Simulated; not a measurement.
# How long does PBE0 take for B6P6H22?

B6P6H22 has 34 atoms, and is taken here with a charge of −1 and with spin multiplicity 2. A run at the PBE0-D4/def2-SVP level (302 basis functions) needed 46 s, on 4 threads of an Arm Neoverse V1. Every run below took under five minutes.

Neighbour distances: B–P 1.95 to 1.96 Å, P–H 1.41 to 1.42 Å, B–H 1.21 to 1.22 Å. Single points, run with an electronic-structure code. Each run used 4 threads of an Arm Neoverse V1.

| Method | Basis | Energy (hartree) | Wall time | Notes |
| --- | --- | --- | --- | --- |
| PBE-D4 | def2-SVP (302 functions) | −2208.61312 | 23 s | unrestricted; no search from other starts; started from an earlier run |
| LC-ωPBE | def2-mTZVP (312 functions) | −2209.86417 | 75 s | restricted open-shell |
| PBE0-D4 | def2-SVP (302 functions) | −2208.86449 | 46 s | unrestricted; no search from other starts |

No ratio to PBE-D4/def2-SVP is drawn for LC-ωPBE/def2-mTZVP or PBE0-D4/def2-SVP, since the runs differ in settings. The highest filled level lies above zero in at least one run, where the extra charge is then held only by the finite basis.

The PBE0-D4/def2-SVP run was launched with `dft run in.yaml --threads 4 --pin off --events-out ev --progress --plain --max-ram 6963MiB`.

Each time is the wall time of a single run on a host shared with other jobs, which makes it rough. The times of the program are those of a development build of December 2026. Unless noted, its times include a search for a lower state from other starts. The results hold for the settings shown, and need not be converged.
